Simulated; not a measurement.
# How long does r²SCAN take for C2H9GaSSi?

C2H9GaSSi has 14 atoms, and is taken here as neutral and with spin multiplicity 1. A run at the r²SCAN-D4/def2-SVP level (141 basis functions) needed 2.8 s, on 2 threads of an Intel Xeon Platinum 8375C (Ice Lake). Every run below took under ten seconds.

Neighbour distances include: Ga–S 2.55 Å, Ga–C 2.02 Å, C–S 1.88 Å, Si–C 1.91 Å. Single points, run with an electronic-structure code. Each run used 2 threads of an Intel Xeon Platinum 8375C (Ice Lake).

| Method | Basis | Energy (hartree) | HOMO–LUMO gap (eV) | Wall time | Notes |
| --- | --- | --- | --- | --- | --- |
| r²SCAN-D4 | def2-SVP (141 functions) | −2693.51779 | 5.26 | 2.8 s | no search from other starts |
| HF | STO-3G (55 functions) | −2659.70682 | – | 0.54 s |  |

No ratio is drawn from the two times, since the runs differ in settings.

The r²SCAN-D4/def2-SVP run was launched with `dft run input.yaml --threads 2 --pin off --max-ram 5220MiB --events-out events.jsonl --progress --plain --runs-dir runs`.

Each time is the wall time of a single run on a shared host, where other jobs can slow it. The times of the program are those of a development build of December 2026. Unless noted, its times include a search for a lower state from other starts. Results belong to these settings; their convergence is not shown here.
